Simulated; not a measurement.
# CH2BrLiSi at 2 levels of theory: results, times and hardware

CH2BrLiSi has 6 atoms, and is taken here as neutral and with spin multiplicity 1. A run at the r²SCAN-D4/def2-SVP level (83 basis functions) needed 6.6 s, on 1 thread of an Intel Xeon at 2.5 GHz (Skylake/Cascade Lake). Every run below took under ten seconds.

Neighbour distances include: C–Br 1.93 Å, Li–Br 2.46 Å, Si–C 1.77 Å, Li–Si 2.54 Å. Single points, computed with an electronic-structure code. Each run used 1 thread of an Intel Xeon at 2.5 GHz (Skylake/Cascade Lake).

| Method | Basis | Energy (hartree) | Wall time | Notes |
| --- | --- | --- | --- | --- |
| r²SCAN-D4 | def2-SVP (83 functions) | −2909.83385 | 6.6 s | no search from other starts |
| HF | STO-3G (39 functions) | −2876.05593 | 1.4 s |  |

No ratio is drawn from the two times, since the runs differ in settings.

The r²SCAN-D4/def2-SVP run was launched with `dft run input.yaml --threads 1 --pin off --max-ram 2610MiB --events-out events.jsonl --progress --plain --runs-dir runs`.

Times are wall-clock times, each measured once on a shared host, where other jobs can slow it. The program was a development build of December 2026, and later builds may differ in speed. Unless noted, its times include a search for a lower state from other starts. The results hold for the settings shown, and need not be converged.
